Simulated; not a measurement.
# Timings for LiAlIF: PBE, CCSD(T) and more

LiAlIF (SMILES [Li][Al]([F])[I]) has 4 atoms, and is taken here as neutral and with spin multiplicity 1. A run at the CCSD(T)/def2-TZVPP level (142 basis functions) finished in 36 s, on 2 threads of an Arm Neoverse V1.

Neighbour distances: Al–I 2.56 Å, Al–F 1.67 Å, Li–Al 2.59 Å. Single points, run with an electronic-structure code. Settings: def2-TZVPP (142 functions); core potential. Hardware for each run: 2 threads of an Arm Neoverse V1.

| Method | Energy (hartree) | Correlation energy (hartree) | HOMO–LUMO gap (eV) | Wall time | Notes |
| --- | --- | --- | --- | --- | --- |
| PBE-D4 | −647.43045 | – | – | 1.6 s |  |
| r²SCAN-D4 | −647.73743 | – | – | 4.2 s |  |
| B3LYP-D4 | −647.82313 | – | – | 2.6 s |  |
| PBE0-D4 | −647.48170 | – | 4.07 | 2.4 s |  |
| ωB97M-V | −647.63239 | – | – | 9.5 s |  |
| CCSD(T) | −646.52397 | −0.85622 | – | 36 s | 10 frozen orbitals |

With matching settings and hardware, r²SCAN-D4 took about 2.6 times as long as PBE-D4, ωB97M-V about 5.8 times and CCSD(T) about 22 times.

The CCSD(T) run was launched with `dft run in.yaml --threads 2 --pin off --events-out ev --progress --plain --max-ram 4352MiB`.

Times are wall-clock times, each measured once on a shared host, where other jobs can slow it. The program was a development build of December 2026, and later builds may differ in speed. Unless noted, its times include a search for a lower state from other starts. Results belong to these settings; their convergence is not shown here.
